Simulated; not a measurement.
# What HF and r²SCAN cost for C2H8GeO

C2H8GeO (SMILES O.[CH2]=[GeH][CH3]) has 12 atoms, and is taken here as neutral and with spin multiplicity 1. A run at the r²SCAN-D4/def2-SVP level (114 basis functions) finished in 2.6 s, on 2 threads of an AMD EPYC 7R43 (Zen 3). Every run below took under ten seconds.

Neighbour distances: Ge–C 1.82 to 1.98 Å, Ge–H 1.53 Å, O–H 0.96 Å, C–H 1.08 to 1.09 Å. No bond of normal length joins C2H6Ge and H2O, which come within 2.66 Å. Single points, computed with an electronic-structure code. Each one ran with 2 threads of an AMD EPYC 7R43 (Zen 3).

| Method | Basis | Energy (hartree) | Wall time | Notes |
| --- | --- | --- | --- | --- |
| r²SCAN-D4 | def2-SVP (114 functions) | −2232.71048 | 2.6 s | no search from other starts |
| HF | STO-3G (41 functions) | −2204.93576 | 0.55 s |  |

No cost ratio is given, since the runs differ in settings.

The r²SCAN-D4/def2-SVP run was launched with `dft run input.yaml --threads 2 --pin off --max-ram 4350MiB --events-out events.jsonl --progress --plain --runs-dir runs`.

Each time is the wall time of a single run on a shared host, where other jobs can slow it. The program was a development build of December 2026, and later builds may differ in speed. Unless noted, its times include a search for a lower state from other starts. Results belong to these settings; their convergence is not shown here.
